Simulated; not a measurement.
# C3H4BrN3 at 2 levels of theory: results, times and hardware

C3H4BrN3 (SMILES Cn1nncc1Br) has 11 atoms, and is taken here as neutral and with spin multiplicity 1. A run at the r²SCAN-D4/def2-SVP level (136 basis functions) finished in 1.7 s, on 4 threads of an Arm Neoverse V2.

Neighbour distances include: C–Br 1.87 Å, N–N 1.28 to 1.32 Å, C–N 1.34 to 1.43 Å, C–C 1.38 Å. Single points, run with an electronic-structure code. Hardware for each run: 4 threads of an Arm Neoverse V2.
- r²SCAN-D4 (def2-SVP, 136 functions; no search from other starts): 1.7 s; energy −2854.40837 hartree
- HF (STO-3G, 52 functions): 0.20 s; energy −2820.38740 hartree

No cost ratio is given, since the runs differ in settings.

The r²SCAN-D4/def2-SVP run was launched with `dft run input.yaml --threads 4 --pin off --max-ram 7830MiB --events-out events.jsonl --progress --plain --runs-dir runs`.

Each time is the wall time of a single run on a host shared with other jobs, which makes it rough. The program was a development build of December 2026, and later builds may differ in speed. Unless noted, its times include a search for a lower state from other starts. The results hold for the settings shown, and need not be converged.
